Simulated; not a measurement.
# What LDA and CCSD(T) cost for CH2OSSe

CH2OSSe (SMILES OC(S)=[Se]) has 6 atoms, and is taken here as neutral and with spin multiplicity 1. A run at the CCSD(T)/def2-TZVPP level (180 basis functions) needed 64 s, on 2 threads of an Arm Neoverse V2. Every run below took under five minutes.

Neighbour distances include: C–Se 1.78 Å, C–S 1.74 Å, C–O 1.33 Å, S–H 1.34 Å. Single points, computed with an electronic-structure code. Hardware for each run: 2 threads of an Arm Neoverse V2.

| Method | Basis | Energy (hartree) | Correlation energy (hartree) | HOMO–LUMO gap (eV) | Dipole (D) | Wall time | Notes |
| --- | --- | --- | --- | --- | --- | --- | --- |
| LDA | def2-TZVPP (180 functions) | −2908.66360 | – | 2.79 | – | 1.1 s |  |
| revPBE-D4 | def2-TZVPP (180 functions) | −2914.04908 | – | 2.83 | – | 1.9 s |  |
| B97M-V | def2-TZVPP (180 functions) | −2913.76798 | – | 3.28 | – | 9.0 s |  |
| r²SCAN-D4 | def2-TZVPP (180 functions) | −2914.23887 | – | 3.15 | 1.17 | 4.8 s | also forces |
| HSE06-D4 | def2-TZVPP (180 functions) | −2913.77891 | – | 3.98 | – | 3.1 s |  |
| PBE0-D4 | def2-TZVPP (180 functions) | −2913.78837 | – | 4.75 | – | 2.9 s |  |
| r²SCANh-D4 | def2-TZVPP (180 functions) | −2914.22460 | – | 3.87 | – | 5.5 s |  |
| PBE-QIDH | def2-TZVPP (180 functions) | −2913.36029 | – | – | – | 5.0 s | 16 frozen orbitals |
| MP2 | def2-QZVPP (333 functions) | −2912.56475 | −1.18954 | – | – | 16 s | 16 frozen orbitals |
| RPA@PBE | def2-TZVPP (180 functions) | −2912.55383 | −1.30206 | – | – | 4.1 s | 16 frozen orbitals |
| CCSD(T) | def2-TZVPP (180 functions) | −2912.21005 | −0.89845 | – | – | 64 s | 16 frozen orbitals |

On like hardware and at like settings, PBE-QIDH/def2-TZVPP took about 4.6 times as long as LDA/def2-TZVPP, RPA@PBE/def2-TZVPP about 3.7 times and CCSD(T)/def2-TZVPP about 58 times. No ratio to LDA/def2-TZVPP is drawn for r²SCAN-D4/def2-TZVPP or MP2/def2-QZVPP, since the runs differ in settings.

The CCSD(T)/def2-TZVPP run was launched with `dft run in.yaml --threads 2 --pin off --events-out ev --progress --plain --max-ram 4352MiB`.

Times are wall-clock times, each measured once on a host shared with other jobs, which makes it rough. The program was a development build of December 2026, and later builds may differ in speed. Unless noted, its times include a search for a lower state from other starts. Results belong to these settings; their convergence is not shown here.
